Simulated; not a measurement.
# Timings for C3H5BN2: r²SCAN, CCSD(T) and more

C3H5BN2 (SMILES Bn1cccn1) has 11 atoms, and is taken here as neutral and with spin multiplicity 1. A run at the CCSD(T)/def2-SVP level (109 basis functions) took 19 s, on 2 threads of an Intel Xeon at 2.5 GHz (Skylake/Cascade Lake).

Neighbour distances include: N–N 1.38 Å, C–N 1.31 to 1.39 Å, C–C 1.37 to 1.44 Å, B–N 1.42 Å. Single points, run with an electronic-structure code. Each one ran with 2 threads of an Intel Xeon at 2.5 GHz (Skylake/Cascade Lake).
- MP2 (def2-TZVPP, 256 functions; 6 frozen orbitals): 16 s; energy −251.15260 hartree, correlation energy −0.97475 hartree
- CCSD(T) (def2-SVP, 109 functions; 6 frozen orbitals): 19 s; energy −250.76758 hartree, correlation energy −0.87058 hartree

No ratio is drawn from the two times, since the runs differ in settings.

Another geometry was used too. Neighbour distances include: N–N 1.36 Å, C–N 1.30 to 1.38 Å, C–C 1.36 to 1.42 Å, B–N 1.41 Å. Single point, run with an electronic-structure code. Settings: def2-SVP (109 functions); no search from other starts. r²SCAN-D4 took 4.5 s on 2 threads of an Intel Xeon at 2.5 GHz (Skylake/Cascade Lake). Result: energy −251.33405 hartree, HOMO–LUMO gap 4.47 eV.

The CCSD(T)/def2-SVP run was launched with `dft run input.yaml --threads 2 --pin off --max-ram 5220MiB --events-out events.jsonl --progress --plain --runs-dir runs`.

Each time is the wall time of a single run on a host shared with other jobs, which makes it rough. The times of the program are those of a development build of December 2026. Unless noted, its times include a search for a lower state from other starts. Results belong to these settings; their convergence is not shown here.
